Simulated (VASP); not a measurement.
# NaLaHf2O6: results and run times by method

The system is a crystal of composition NaLaHf2O6. A run at the r²SCAN level (10 atoms, 6×6×6 k mesh) finished in 12 min in VASP, with 1 MPI rank on an Intel Xeon.

Cell: 10 atoms, space group Fm-3m, edges of 5.808 Å, angles of 60°, 13.85 Å³ per atom. Single points with fields on a grid, computed with VASP 6.6.1. Settings: a 6×6×6 k mesh; no spin polarisation.
- LDA (plane waves to 600 eV with PAW (Hf_pv, La, Na_pv, O)): 2.3 min with 1 MPI rank on an Intel Xeon; gap 2.56 eV, pressure −9.3 GPa
- PBE (plane waves to 520 eV with PAW (Hf_pv, La, Na_pv, O)): 2.1 min with 1 MPI rank on an Intel Xeon 6975P-C (Granite Rapids); gap 2.67 eV, pressure −0.1 GPa
- r²SCAN (plane waves to 660 eV with PAW (Hf_pv, La, Na_pv, O)): 12 min with 1 MPI rank on an Intel Xeon; gap 3.24 eV, pressure −4.3 GPa

No ratio to PBE is drawn for r²SCAN, since the runs differ in hardware and settings. The time of r²SCAN includes a first step with PBE, which took 2.8 min. A busy host probably lengthened the run of PBE.

Each step of the r²SCAN run was launched with `mpirun -np 1 vasp_std > vasp.out`.

Each time is the wall time of a single run on a host shared with other jobs, which makes it rough. Gaps are read on the k mesh, which can miss the band edges. The results hold for the settings shown, and need not be converged.
